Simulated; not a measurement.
# Timings for CH3BMg: HF and r²SCAN

CH3BMg has 6 atoms, and is taken here as neutral and with spin multiplicity 1. A run at the r²SCAN-D4/def2-SVP level (61 basis functions) needed 0.93 s, on 2 threads of an Arm Neoverse V1. Every run below took under ten seconds.

Neighbour distances: Mg–C 2.01 Å, B–C 1.44 Å, C–H 1.09 Å, B–H 1.18 to 1.20 Å. Single points, computed with an electronic-structure code. Each one ran with 2 threads of an Arm Neoverse V1.
- r²SCAN-D4 (def2-SVP, 61 functions; no search from other starts): 0.93 s; energy −264.53197 hartree
- HF (STO-3G, 22 functions): 0.08 s; energy −260.47297 hartree

No ratio is drawn from the two times, since the runs differ in settings.

The r²SCAN-D4/def2-SVP run was launched with `dft run input.yaml --threads 2 --pin off --max-ram 4350MiB --events-out events.jsonl --progress --plain --runs-dir runs`.

Times are wall-clock times, each measured once on a host shared with other jobs, which makes it rough. The program was a development build of December 2026, and later builds may differ in speed. Unless noted, its times include a search for a lower state from other starts. The results hold for the settings shown, and need not be converged.
